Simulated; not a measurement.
# What r²SCAN and CCSD(T) cost for C5H3N3O

C5H3N3O (SMILES N#Cc1cc(C=O)[nH]n1) has 12 atoms, and is taken here as neutral and with spin multiplicity 1. A run at the CCSD(T)/def2-SVP level (141 basis functions) needed 1.7 min, on 2 threads of an Intel Xeon at 2.5 GHz (Skylake/Cascade Lake). Every run below took under five minutes.

Neighbour distances include: C–O 1.21 Å, N–N 1.31 Å, C–N 1.16 to 1.36 Å, C–C 1.39 to 1.46 Å. Single points, computed with an electronic-structure code. Hardware for each run: 2 threads of an Intel Xeon at 2.5 GHz (Skylake/Cascade Lake).

| Method | Basis | Energy (hartree) | Correlation energy (hartree) | Wall time | Notes |
| --- | --- | --- | --- | --- | --- |
| MP2 | def2-TZVPP (321 functions) | −430.99486 | −1.58145 | 41 s | 9 frozen orbitals |
| CCSD(T) | def2-SVP (141 functions) | −430.29092 | −1.37177 | 1.7 min | 9 frozen orbitals |

No cost ratio is given, since the runs differ in settings.

Another geometry was used too. Neighbour distances include: C–O 1.21 Å, N–N 1.31 Å, C–N 1.15 to 1.36 Å, C–C 1.39 to 1.45 Å. Single point, run with an electronic-structure code. Settings: def2-SVP (141 functions); no search from other starts. r²SCAN-D4 took 5.1 s on 2 threads of an Intel Xeon at 2.5 GHz (Skylake/Cascade Lake). Result: energy −431.21555 hartree, HOMO–LUMO gap 3.72 eV.

The CCSD(T)/def2-SVP run was launched with `dft run input.yaml --threads 2 --pin off --max-ram 5220MiB --events-out events.jsonl --progress --plain --runs-dir runs`.

Times are wall-clock times, each measured once on a host shared with other jobs, which makes it rough. The times of the program are those of a development build of December 2026. Unless noted, its times include a search for a lower state from other starts. The results hold for the settings shown, and need not be converged.
